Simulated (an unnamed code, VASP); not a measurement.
# BN at 2 levels of theory: results, times and hardware

The system is a crystal of composition BN. A relaxation of cell and atoms at the r²SCAN level (4 atoms, 6×4×4 k mesh) needed 1.9 min in the unnamed code, on 1 thread of an Arm Neoverse V2.

Starting cell: 4 atoms, space group Cmmm, edges of 2.605, 4.814 and 4.942 Å, angles of 90°, 15.50 Å³ per atom. Relaxation of cell and atoms, computed with the unnamed code. Further output: populations. Settings: plane waves to 500 eV with PAW; a 6×4×4 k mesh; spin-polarised. r²SCAN took 1.9 min on 1 thread of an Arm Neoverse V2. Result: relaxed volume 18.40 Å³/atom, gap 3.32 eV.

Starting cell: 2 atoms, space group Cmmm, edges of 4.306, 4.306 and 2.622 Å, angles of 90°, 90° and 92.4°, 24.29 Å³ per atom. Relaxation of cell and atoms, run with VASP 6.6.1. Settings: plane waves to 600 eV with PAW (B, N); a 6×6×8 k mesh; no spin polarisation; PBE with 1 MPI rank on an Intel Xeon Platinum 8259CL (Cascade Lake). Result: relaxed volume 24.27 Å³/atom, gap 3.45 eV.

The r²SCAN run was launched with `dft run input.yaml --threads 1 --pin off --max-ram 3072MiB --backend cpu --events-out ev --progress --plain --runs-dir out`.

Times are wall-clock times, each measured once on a host shared with other jobs, which makes it rough. The unnamed code was a development build of December 2026, and later builds may differ in speed. Gaps are read on the k mesh, which can miss the band edges. Some runs may not have reached the lowest state. Results belong to these settings; their convergence is not shown here.
